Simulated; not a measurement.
# Timings for C2H4FNaSi: MP2 and CCSD(T)

C2H4FNaSi has 9 atoms, and is taken here as neutral and with spin multiplicity 1. A run at the CCSD(T)/def2-SVP level (95 basis functions) took 7.2 s, on 2 threads of an Intel Xeon at 2.7 GHz.

Neighbour distances include: Na–Si 2.74 Å, Si–F 1.63 Å, Si–C 1.76 Å, Na–C 2.56 Å. Single points, computed with an electronic-structure code. Each run used 2 threads of an Intel Xeon at 2.7 GHz.

| Method | Basis | Energy (hartree) | Correlation energy (hartree) | Wall time | Notes |
| --- | --- | --- | --- | --- | --- |
| MP2 | def2-TZVPP (223 functions) | −629.27052 | −0.88822 | 6.9 s | 9 frozen orbitals |
| CCSD(T) | def2-SVP (95 functions) | −628.61603 | −0.61869 | 7.2 s | 9 frozen orbitals |

No ratio is drawn from the two times, since the runs differ in settings.

The CCSD(T)/def2-SVP run was launched with `dft run input.yaml --threads 2 --pin off --max-ram 4350MiB --events-out events.jsonl --progress --plain --runs-dir runs`.

Times are wall-clock times, each measured once on a host shared with other jobs, which makes it rough. The times of the program are those of a development build of December 2026. Unless noted, its times include a search for a lower state from other starts. The results hold for the settings shown, and need not be converged.
